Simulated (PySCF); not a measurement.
# How long does PBE0 take for C5H9F3Ge?

C5H9F3Ge (SMILES FC(F)(F)[CH]1CC[CH2][GeH2]1) has 18 atoms, and is taken here as neutral and with spin multiplicity 1. An NMR calculation at the PBE0/pcSseg-1 level (222 basis functions) needed 40 s in PySCF, on 1 thread of an Arm Neoverse V2.

Neighbour distances include: Ge–C 1.97 to 1.99 Å, C–F 1.34 Å, C–C 1.50 to 1.54 Å, Ge–H 1.54 Å. NMR calculations, computed with PySCF 2.14.0 (with in-house routines). Settings: pcSseg-1 (222 functions); density fitting. Each one ran with 1 thread of an Arm Neoverse V2.
- PBE: 49 s; mean C shielding 129.3 ppm, mean H shielding 28.94 ppm, HOMO–LUMO gap 7.22 eV
- PBE0 (continuum solvent, chloroform; also field gradients): 40 s; mean C shielding 136.7 ppm, mean H shielding 29.04 ppm, HOMO–LUMO gap 9.31 eV

No ratio is drawn from the two times, since the runs differ in settings.

Each time is the wall time of a single run on a host shared with other jobs, which makes it rough. Results belong to these settings; their convergence is not shown here.
